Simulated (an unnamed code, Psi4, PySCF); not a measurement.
Timings for SiH3Br: PBE, CCSD(T) and more

SiH3Br (SMILES [SiH3]Br) has 5 atoms, and is taken here as neutral and with spin multiplicity 1. A run at the CCSD(T)/def2-QZVPP level (249 basis functions) took 89 s in the unnamed code, on 4 threads of an Arm Neoverse V1.

Neighbour distances: Si–Br 2.22 Å, Si–H 1.48 Å. The geometry need not be a minimum. Single points, computed with the unnamed code.

Method     Basis                       Energy (hartree)  Correlation energy (hartree)  HOMO–LUMO gap (eV)  Wall time  Hardware                          Notes
BLYP-D4    def2-TZVPP (132 functions)  −2865.51678       –                             –                   1.2 s      4 threads, Intel Xeon at 2.5 GHz
PBE-D4     def2-TZVPP (132 functions)  −2864.95189       –                             –                   1.2 s      4 threads, Intel Xeon at 2.5 GHz
B97M-V     def2-TZVPP (132 functions)  −2864.95752       –                             –                   4.0 s      4 threads, Intel Xeon at 2.5 GHz
r²SCAN-D4  def2-TZVPP (132 functions)  −2865.45225       –                             –                   2.1 s      4 threads, Intel Xeon at 2.5 GHz
HF         def2-TZVP (103 functions)   −2863.14887       –                             14.26               2.5 s      1 thread, Arm Neoverse V2
B3LYP-D4   def2-TZVPP (132 functions)  −2865.55481       –                             –                   1.8 s      4 threads, Intel Xeon at 2.5 GHz
PBE0-D4    def2-TZVPP (132 functions)  −2865.07458       –                             8.12                2.0 s      4 threads, Intel Xeon at 2.5 GHz
ωB97M-V    def2-TZVPP (132 functions)  −2865.32012       –                             –                   3.9 s      4 threads, Intel Xeon at 2.5 GHz
PBE-QIDH   def2-TZVPP (132 functions)  −2864.68006       –                             –                   2.8 s      4 threads, Intel Xeon at 2.5 GHz  14 frozen orbitals
MP2        def2-QZVPP (249 functions)  −2863.94205       −0.73388                      –                   8.0 s      4 threads, Intel Xeon at 2.5 GHz  14 frozen orbitals
RPA@PBE    def2-TZVPP (132 functions)  −2863.79437       −0.67715                      –                   2.1 s      4 threads, Intel Xeon at 2.5 GHz  14 frozen orbitals
CCSD(T)    def2-TZVPP (132 functions)  −2863.59602       −0.44657                      –                   9.5 s      4 threads, Intel Xeon at 2.5 GHz  14 frozen orbitals
CCSD(T)    def2-QZVPP (249 functions)  −2863.96309       −0.75492                      –                   89 s       4 threads, Arm Neoverse V1        14 frozen orbitals
CCSDT      STO-3G (30 functions)       −2832.11969       −0.06800                      –                   0.87 s     1 thread, Arm Neoverse V1         14 frozen orbitals
CCSDT(Q)   STO-3G (30 functions)       −2832.11970       −0.06800                      –                   1.3 s      1 thread, Arm Neoverse V1         14 frozen orbitals
CCSDTQ     STO-3G (30 functions)       −2832.11970       −0.06801                      –                   36 s       1 thread, Arm Neoverse V1         14 frozen orbitals
full CI    STO-3G (30 functions)       −2832.11970       –                             –                   4.8 s      1 thread, Arm Neoverse V1         14 frozen orbitals

At the same numerical settings on the same kind of machine, PBE-QIDH/def2-TZVPP took about 2.4 times as long as PBE-D4/def2-TZVPP, RPA@PBE/def2-TZVPP about 1.8 times and CCSD(T)/def2-TZVPP about 8.2 times. No ratio to PBE-D4/def2-TZVPP is drawn for some of the others, since the runs differ in hardware or settings. MP2/def2-QZVPP gives 97 % of the correlation energy of CCSD(T)/def2-QZVPP.

Neighbour distances at the start: Si–Br 2.22 Å, Si–H 1.48 Å. Geometry optimisations, computed with the unnamed code.

Method     Basis                       Energy (hartree)  Correlation energy (hartree)  Dipole (D)  Wall time  Hardware                          Notes
PBE-D4     def2-TZVPP (132 functions)  −2864.95205       –                             1.23        3.7 s      2 threads, AMD EPYC 9R45 (Zen 5)
r²SCAN-D4  def2-TZVPP (132 functions)  −2865.45226       –                             1.27        6.1 s      2 threads, AMD EPYC 9R45 (Zen 5)
B3LYP-D4   def2-TZVPP (132 functions)  −2865.55491       –                             1.38        5.0 s      2 threads, AMD EPYC 9R45 (Zen 5)
B2PLYP     def2-TZVPP (132 functions)  −2864.98865       –                             –           13 s       2 threads, AMD EPYC 9R45 (Zen 5)  14 frozen orbitals
MP2        def2-TZVPP (132 functions)  −2863.55529       −0.40572                      –           17 s       2 threads, AMD EPYC 9R14 (Zen 4)  14 frozen orbitals
CCSD(T)    cc-pV(T+d)Z                 −2863.60031       −0.39871                      –           4.6 min    8 threads, AMD EPYC (Zen 3)       14 frozen orbitals

No ratio to PBE-D4/def2-TZVPP is drawn for the higher levels, because of different hardware or settings or possibly different numbers of steps.

Neighbour distances: Si–Br 2.22 Å, Si–H 1.48 Å. Single points, computed with Psi4 1.11.

Method   Basis                      Energy (hartree)  Correlation energy (hartree)  HOMO–LUMO gap (eV)  Dipole (D)  Hardware                                             Notes
PBE      def2-TZVP (103 functions)  −2864.94837       –                             5.97                1.19        1 thread, Intel Xeon Platinum 8259CL (Cascade Lake)
r²SCAN   def2-TZVP (103 functions)  −2865.45091       –                             6.71                1.26        1 thread, Intel Xeon Platinum 8259CL (Cascade Lake)
HF       def2-TZVP (103 functions)  −2863.14887       –                             14.26               1.52        1 thread, Intel Xeon 6975P-C (Granite Rapids)
B3LYP    6-31G* (60 functions)      −2865.21499       –                             7.55                1.64        1 thread, Intel Xeon 6975P-C (Granite Rapids)        Cartesian functions
B2PLYP   def2-TZVP (103 functions)  −2864.98495       –                             –                   –           1 thread, AMD EPYC 9R45 (Zen 5)                      14 frozen orbitals; density fitting for correlation
MP2      def2-TZVP (103 functions)  −2863.54444       −0.39557                      –                   –           1 thread, Intel Xeon 6975P-C (Granite Rapids)        14 frozen orbitals
MP3      def2-TZVP (103 functions)  −2863.56738       −0.41851                      –                   –           1 thread, Intel Xeon 6975P-C (Granite Rapids)        14 frozen orbitals
CCSD(T)  def2-TZVP (103 functions)  −2863.58625       −0.43738                      –                   –           1 thread, Intel Xeon 6975P-C (Granite Rapids)        14 frozen orbitals

MP2/def2-TZVP gives 90 % of the correlation energy of CCSD(T)/def2-TZVP.

The geometry is the same as just above. Single points, computed with PySCF 2.14.0. Settings: def2-TZVP (103 functions). Each one ran with 1 thread of an Arm Neoverse V2.

Method   Energy (hartree)  Correlation energy (hartree)  HOMO–LUMO gap (eV)  Dipole (D)  Notes
PBE      −2864.94837       –                             5.97                1.19
r²SCAN   −2865.45081       –                             6.71                1.26
PBE0     −2865.07166       –                             8.13                1.30
B2PLYP   −2864.98497       –                             –                   –           14 frozen orbitals
CCSD(T)  −2863.58625       −0.43738                      –                   –           14 frozen orbitals

The CCSD(T)/def2-QZVPP run was launched with:
    dft run in.yaml --threads 4 --pin off --events-out ev --progress --plain --max-ram 10444MiB

Each time is the wall time of a single run on a shared host, where other jobs can slow it. The times of the unnamed code are those of a development build of December 2026. Unless noted, its times include a search for a lower state from other starts. The results hold for the settings shown, and need not be converged.
